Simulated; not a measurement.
AlSiN at 10 levels of theory: results, times and hardware

AlSiN has 3 atoms, and is taken here as neutral and with spin multiplicity 5, which need not be its ground state. A run at the CCSDT(Q)/cc-pVTZ level (98 basis functions) needed 42 s, on one NVIDIA H100 GPU and 2 threads of an AMD EPYC 7R13 (Zen 3). Every run below took under a minute.

Neighbour distances: Al–Si 2.46 Å, Si–N 1.58 Å. Single points, computed with an electronic-structure code. Settings: cc-pVTZ (98 functions); unrestricted.

Method    Energy (hartree)  Correlation energy (hartree)  Wall time  Hardware                                            Notes
PBE       −586.14190        –                             6.0 s      1 × NVIDIA H100 + 2 threads, AMD EPYC 7R13 (Zen 3)
r²SCAN    −586.40613        –                             2.1 s      1 × NVIDIA H100 + 2 threads, AMD EPYC 7R13 (Zen 3)
HF        −585.15137        –                             9.0 s      1 thread, AMD EPYC 7R13 (Zen 3)
B3LYP     −586.51096        –                             2.8 s      1 × NVIDIA H100 + 2 threads, AMD EPYC 7R13 (Zen 3)
PBE0      −586.18087        –                             2.4 s      1 × NVIDIA H100 + 2 threads, AMD EPYC 7R13 (Zen 3)
ωB97M-V   −586.41577        –                             2.9 s      1 × NVIDIA H100 + 2 threads, AMD EPYC 7R13 (Zen 3)
B2PLYP    −586.19664        –                             3.4 s      1 × NVIDIA H100 + 2 threads, AMD EPYC 7R13 (Zen 3)  11 frozen orbitals
RPA@PBE   −585.65980        −0.55748                      7.0 s      1 × NVIDIA H100 + 2 threads, AMD EPYC 7R13 (Zen 3)  11 frozen orbitals
CCSD(T)   −585.48563        −0.33425                      11 s       1 × NVIDIA H100 + 2 threads, AMD EPYC 7R13 (Zen 3)  11 frozen orbitals
CCSDT(Q)  −585.49191        −0.34052                      42 s       1 × NVIDIA H100 + 2 threads, AMD EPYC 7R13 (Zen 3)  11 frozen orbitals

No ratio to PBE is drawn for the higher levels, because of searches for a lower state. CCSDT(Q) lies 6.28 millihartree below CCSD(T). The T1 diagnostic reaches 0.066, so coupled cluster is less dependable here than usual. A busy host probably lengthened the run of PBE.

The CCSDT(Q) run was launched with:
    dft run in.yaml --threads 2 --pin off --events-out ev --progress --plain --max-ram 16896MiB --backend cuda --devices 0, --max-vram 18GiB

Each time is the wall time of a single run on a host shared with other jobs, which makes it rough. Other jobs may have used the GPU too. The program was a development build of December 2026, and later builds may differ in speed. Unless noted, its times include a search for a lower state from other starts. The results hold for the settings shown, and need not be converged.
